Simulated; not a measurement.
# PtCu2: results and run times by method

PtCu2 has 3 atoms, and is taken here as neutral and with spin multiplicity 3, which need not be its ground state. A run at the B2PLYP/def2-TZVP level (130 basis functions) finished in 10 s, on 4 threads of an Arm Neoverse V2, building on an earlier run.

Neighbour distances: Pt–Cu 2.45 Å, Cu–Cu 2.30 Å. Single points, run with an electronic-structure code. Settings: def2-TZVP (130 functions); unrestricted; no search from other starts; core potential; started from an earlier run. Hardware for each run: 4 threads of an Arm Neoverse V2.

| Method | Energy (hartree) | Wall time | Notes |
| --- | --- | --- | --- |
| BLYP-D4 | −3400.58492 | 11 s |  |
| PBE-D4 | −3399.95322 | 11 s |  |
| r²SCAN-D4 | −3400.40668 | 24 s |  |
| HF | −3396.28092 | 3.7 s |  |
| CAM-B3LYP-D4 | −3400.52341 | 13 s |  |
| PBE0-D4 | −3399.87856 | 9.5 s |  |
| ωB97X-V | −3399.98953 | 24 s |  |
| B2PLYP | −3399.57727 | 10 s | 18 frozen orbitals |

No ratio to PBE-D4 is drawn for the higher levels, because of a start from an earlier run.

The B2PLYP run was launched with `dft run in.yaml --threads 4 --pin off --events-out ev --progress --plain --max-ram 3916MiB`.

Each time is the wall time of a single run on a host shared with other jobs, which makes it rough. The program was a development build of December 2026, and later builds may differ in speed. The results hold for the settings shown, and need not be converged.
